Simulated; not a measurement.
# What ωB97X and ωB97M-V cost for CH8SSi2

CH8SSi2 has 12 atoms, and is taken here with a charge of +1 and with spin multiplicity 2. A run at the ωB97M-V/pcseg-2 level (244 basis functions) finished in 19 s, on 4 threads of an Arm Neoverse V2. Every run below took under a minute.

Neighbour distances include: Si–S 2.15 Å, Si–Si 2.34 Å, Si–C 1.87 Å, S–H 1.34 Å. Single points, computed with an electronic-structure code. Settings: unrestricted. Hardware for each run: 4 threads of an Arm Neoverse V2.
- ωB97M-V (pcseg-2, 244 functions): 19 s; energy −1019.73259 hartree
- ωB97X (def2-TZVP, 190 functions; also forces): 7.0 s; energy −1019.81361 hartree

No ratio is drawn from the two times, since the runs differ in settings.

The ωB97M-V/pcseg-2 run was launched with `dft run in.yaml --threads 4 --pin off --events-out ev --progress --plain --max-ram 10444MiB`.

Each time is the wall time of a single run on a shared host, where other jobs can slow it. The times of the program are those of a development build of December 2026. Unless noted, its times include a search for a lower state from other starts. Results belong to these settings; their convergence is not shown here.
